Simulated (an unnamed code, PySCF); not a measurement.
# How long does CCSD(T) take for C2H5BN?

C2H5BN (SMILES C[BH2-]C#N) has 9 atoms, and is taken here with a charge of −1 and with spin multiplicity 1. A run at the CCSD(T)/def2-SVPD level (120 basis functions) finished in 8.4 s in the unnamed code, on 2 threads of an Intel Xeon Platinum 8259CL (Cascade Lake).

Neighbour distances: C–N 1.17 Å, B–C 1.60 to 1.64 Å, C–H 1.11 Å, B–H 1.24 Å. Single points, run with the unnamed code. Hardware for each run: 2 threads of an Intel Xeon Platinum 8259CL (Cascade Lake).
- PBE0 (def2-TZVPD, 193 functions; also forces): 3.9 s; energy −158.73625 hartree, HOMO–LUMO gap 6.39 eV
- MP2 (def2-TZVPPD, 233 functions; 4 frozen orbitals): 4.8 s; energy −158.53603 hartree, correlation energy −0.65946 hartree
- CCSD(T) (def2-SVPD, 120 functions; 4 frozen orbitals): 8.4 s; energy −158.32723 hartree, correlation energy −0.62520 hartree

No ratio to PBE0/def2-TZVPD is drawn for MP2/def2-TZVPPD or CCSD(T)/def2-SVPD, since the runs differ in settings.

Another geometry was used too. Neighbour distances: C–N 1.16 Å, B–C 1.56 to 1.65 Å, C–H 1.09 Å, B–H 1.22 Å. TDDFT calculations with polarisability, computed with PySCF 2.14.0 (with in-house routines). Settings: density fitting. Hardware for each run: 1 thread of an Arm Neoverse V1.
- OLYP (6-31++G**, 102 functions; 1 singlet; also fields on a grid): lowest singlet excitation 3.95 eV, HOMO–LUMO gap 3.94 eV
- PBE0 (def2-SVPD, 120 functions; 6 singlets and 2 triplets): lowest singlet excitation 6.05 eV, HOMO–LUMO gap 7.17 eV

Neighbour distances: C–N 1.16 Å, B–C 1.56 to 1.65 Å, C–H 1.09 Å, B–H 1.22 Å. Single point, run with the unnamed code. Settings: def2-SVPD (120 functions); no search from other starts. r²SCAN-D4 took 1.7 s on 2 threads of an Intel Xeon Platinum 8259CL (Cascade Lake). Result: energy −158.66350 hartree.

The CCSD(T)/def2-SVPD run was launched with `dft run input.yaml --threads 2 --pin off --max-ram 4350MiB --events-out events.jsonl --progress --plain --runs-dir runs`.

Each time is the wall time of a single run on a shared host, where other jobs can slow it. The times of the unnamed code are those of a development build of December 2026. Unless noted, its times include a search for a lower state from other starts. Results belong to these settings; their convergence is not shown here.
